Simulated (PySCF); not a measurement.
# The cost of calculations on TlH5O4

TlH5O4 has 10 atoms, and is taken here as neutral and with spin multiplicity 1. A run at the TPSS level (107 basis functions) finished in 8.7 s in PySCF, on 2 threads of an Arm Neoverse V2, building on an earlier run. Every run below took under ten seconds.

Neighbour distances: Tl–O 2.06 to 2.49 Å, O–H 0.97 to 0.99 Å. Single points with forces, computed with PySCF 2.14.0. Settings: Tl def2-SVP with ECP60, O def2-SVP, H def2-SVP (107 functions); density fitting; started from an earlier run. Each run used 2 threads of an Arm Neoverse V2.

| Method | Energy (hartree) | HOMO–LUMO gap (eV) | Dipole (D) | Wall time |
| --- | --- | --- | --- | --- |
| BP86 | −476.30909 | 3.19 | 1.28 | 5.2 s |
| TPSS | −476.13155 | 3.40 | 1.26 | 8.7 s |

No cost ratio is given, because of a start from an earlier run.

The TPSS run was launched with `OMP_NUM_THREADS=2 python run.py`.

Times are wall-clock times, each measured once on a host shared with other jobs, which makes it rough. Results belong to these settings; their convergence is not shown here.
